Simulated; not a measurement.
# Na6CrN4 at 2 levels of theory: results, times and hardware

The system is a periodic cell of composition Na6CrN4. A run at the r²SCAN level (22 atoms, 4×4×5 k mesh) finished in 2.4 min, on 1 thread of an Arm Neoverse V1. Every run below took under five minutes.

Cell: 22 atoms, space group P4_2/nmc, edges of 7.338, 7.338 and 5.790 Å, angles of 90°, 14.17 Å³ per atom. Single points with forces, stress, populations and field gradients, computed with an electronic-structure code. Settings: a 4×4×5 k mesh; no spin polarisation. Hardware for each run: 1 thread of an Arm Neoverse V1.
- PBE (plane waves to 550 eV with PAW): 91 s; gap 1.07 eV, pressure −0.5 GPa, largest force 0.149 eV/Å
- r²SCAN (plane waves to 500 eV with PAW; also fields on a grid): 2.4 min; gap 1.31 eV, pressure −3.0 GPa, largest force 0.409 eV/Å

No cost ratio is given, since the runs differ in settings.

The r²SCAN run was launched with `dft run input.yaml --threads 1 --pin off --max-ram 2560MiB --backend cpu --events-out ev --progress --plain --runs-dir out`.

Each time is the wall time of a single run on a shared host, where other jobs can slow it. The times of the program are those of a development build of December 2026. Gaps are read on the k mesh, which can miss the band edges. The results hold for the settings shown, and need not be converged.
